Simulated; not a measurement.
# GaNH2TeS: results and run times by method

GaNH2TeS (SMILES [NH]1S[Te][GaH]1) has 6 atoms, and is taken here as neutral and with spin multiplicity 1. A run at the r²SCAN-D4/def2-SVP level (100 basis functions) finished in 7.2 s, on 1 thread of an AMD EPYC (Zen 3).

Neighbour distances include: Ga–Te 2.54 Å, Te–S 2.43 Å, Ga–N 1.83 Å, N–S 1.77 Å. Single points, computed with an electronic-structure code. Each run used 1 thread of an AMD EPYC (Zen 3).

| Method | Basis | Energy (hartree) | Wall time | Notes |
| --- | --- | --- | --- | --- |
| r²SCAN-D4 | def2-SVP (100 functions) | −2646.66478 | 7.2 s | no search from other starts; core potential |
| HF | STO-3G (61 functions) | −8896.15456 | 3.6 s |  |

No ratio is drawn from the two times, since the runs differ in settings.

The r²SCAN-D4/def2-SVP run was launched with `dft run input.yaml --threads 1 --pin off --max-ram 2610MiB --events-out events.jsonl --progress --plain --runs-dir runs`.

Each time is the wall time of a single run on a shared host, where other jobs can slow it. The program was a development build of December 2026, and later builds may differ in speed. Unless noted, its times include a search for a lower state from other starts. Results belong to these settings; their convergence is not shown here.
